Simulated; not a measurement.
# CH4SSi at 6 levels of theory: results, times and hardware

CH4SSi has 7 atoms, and is taken here as neutral and with spin multiplicity 1. A run at the CCSD(T)/def2-TZVPP level (171 basis functions) took 22 s, on 2 threads of an Arm Neoverse V2. Every run below took under a minute.

Neighbour distances include: Si–S 2.39 Å, C–S 1.83 Å, Si–C 1.92 Å, S–H 1.34 Å. Single points, run with an electronic-structure code. Settings: def2-TZVPP (171 functions). Each one ran with 2 threads of an Arm Neoverse V2.

| Method | Energy (hartree) | Correlation energy (hartree) | HOMO–LUMO gap (eV) | Wall time | Notes |
| --- | --- | --- | --- | --- | --- |
| PBE-D4 | −727.81047 | – | – | 1.7 s |  |
| r²SCAN-D4 | −728.09900 | – | – | 3.8 s |  |
| B3LYP-D4 | −728.22920 | – | – | 2.5 s |  |
| PBE0-D4 | −727.87386 | – | 5.21 | 2.5 s |  |
| ωB97M-V | −728.11262 | – | – | 7.5 s |  |
| CCSD(T) | −727.16857 | −0.53385 | – | 22 s | 11 frozen orbitals |

On like hardware and at like settings, r²SCAN-D4 took about 2.2 times as long as PBE-D4, ωB97M-V about 4.4 times and CCSD(T) about 13 times.

The CCSD(T) run was launched with `dft run in.yaml --threads 2 --pin off --events-out ev --progress --plain --max-ram 4352MiB`.

Times are wall-clock times, each measured once on a shared host, where other jobs can slow it. The times of the program are those of a development build of December 2026. Unless noted, its times include a search for a lower state from other starts. The results hold for the settings shown, and need not be converged.
